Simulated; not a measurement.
# How long does CCSD(T) take for CGaMgN?

CGaMgN has 4 atoms, and is taken here as neutral and with spin multiplicity 1. A run at the CCSD(T)/def2-TZVPP level (142 basis functions) needed 73 s, on 1 thread of an Arm Neoverse V1.

Neighbour distances: Mg–Ga 3.21 Å, Ga–N 1.99 Å, C–N 1.19 Å. Single points, computed with an electronic-structure code. Hardware for each run: 1 thread of an Arm Neoverse V1.
- PBE0 (def2-TZVPD, 163 functions; also forces): 8.7 s; energy −2217.33061 hartree, HOMO–LUMO gap 3.49 eV, dipole 4.76 D
- CCSD(T) (def2-TZVPP, 142 functions; 12 frozen orbitals): 73 s; energy −2215.96708 hartree, correlation energy −0.75679 hartree

No cost ratio is given, since the runs differ in settings.

The CCSD(T)/def2-TZVPP run was launched with `dft run input.yaml --threads 1 --pin off --max-ram 2610MiB --events-out events.jsonl --progress --plain --runs-dir runs`.

Each time is the wall time of a single run on a host shared with other jobs, which makes it rough. The program was a development build of December 2026, and later builds may differ in speed. Unless noted, its times include a search for a lower state from other starts. Results belong to these settings; their convergence is not shown here.
